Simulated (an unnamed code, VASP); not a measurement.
# The cost of calculations on Zn12HS12

The system is a supercell of composition Zn12HS12 with a charge of −1 per cell. A run at the HSE06 level (25 atoms, 1×1×1 shifted k mesh) took 18 min in VASP, with 1 MPI rank on an Intel Xeon Platinum 8375C (Ice Lake).

Cell: 25 atoms, edges of 7.575, 7.575 and 11.362 Å, angles of 60°, 18.44 Å³ per atom. Single point with forces and stress, run with VASP 6.6.1. Settings: plane waves to 400 eV with PAW (H, S, Zn); a 1×1×1 shifted k mesh; no spin polarisation; symmetry off. HSE06 (PRECFOCK = Fast) took 18 min with 1 MPI rank on an Intel Xeon Platinum 8375C (Ice Lake). Result: largest force 0.075 eV/Å.

The time of HSE06 includes a first step with PBE, which took 2.3 min.

The cell is the same as above. Single point with forces, populations and analysis of states, run with the unnamed code. Settings: plane waves to 500 eV with PAW; a 1×1×1 shifted k mesh; no spin polarisation; symmetry off. r²SCAN result: gap 3.05 eV, largest force 0.127 eV/Å.

Each step of the HSE06 run was launched with `mpirun -np 1 vasp_std > vasp.out`.

Each time is the wall time of a single run on a shared host, where other jobs can slow it. The unnamed code was a development build of December 2026. Gaps lie between the cell's highest filled and lowest empty level on the k mesh. The 1×1×1 mesh is coarse, and a denser one would cost more. The results hold for the settings shown, and need not be converged.
